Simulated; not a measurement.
# C64N: results and run times by method

The system is a supercell of composition C64N. A run at the HSE06 level (65 atoms, 1×1×1 shifted k mesh) needed 18 s, on one NVIDIA H100 GPU and 4 threads of an AMD EPYC 7R13 (Zen 3). Every run below took under a minute.

Cell: 65 atoms, edges of 7.108 Å, angles of 90°, 5.52 Å³ per atom. Single points with forces, populations and analysis of states, computed with an electronic-structure code. Settings: a 1×1×1 shifted k mesh; spin-polarised; symmetry off. Each run used one NVIDIA H100 GPU and 4 threads of an AMD EPYC 7R13 (Zen 3).

| Method | Basis | Gap (eV) | Largest force (eV/Å) | Net moment (μB) | Wall time |
| --- | --- | --- | --- | --- | --- |
| r²SCAN | PAW, 500 eV | 2.17 | 0.505 | 1.00 | 6.3 s |
| HSE06 | PAW, 420 eV | 3.20 | 0.371 | 1.00 | 18 s |

No cost ratio is given, since the runs differ in settings.

The HSE06 run was launched with `dft run in.yaml --threads 4 --pin off --max-ram 61750MiB --runs-dir r --events-out ev --progress --plain --backend cuda --devices 0, --max-vram 37GiB`.

Each time is the wall time of a single run on a shared host, where other jobs can slow it. Other jobs may have used the GPU too. The program was a development build of December 2026, and later builds may differ in speed. With spin, its times can include a search for a lower state. Gaps lie between the cell's highest filled and lowest empty level on the k mesh. The 1×1×1 mesh is coarse, and a denser one would cost more. Results belong to these settings; their convergence is not shown here.
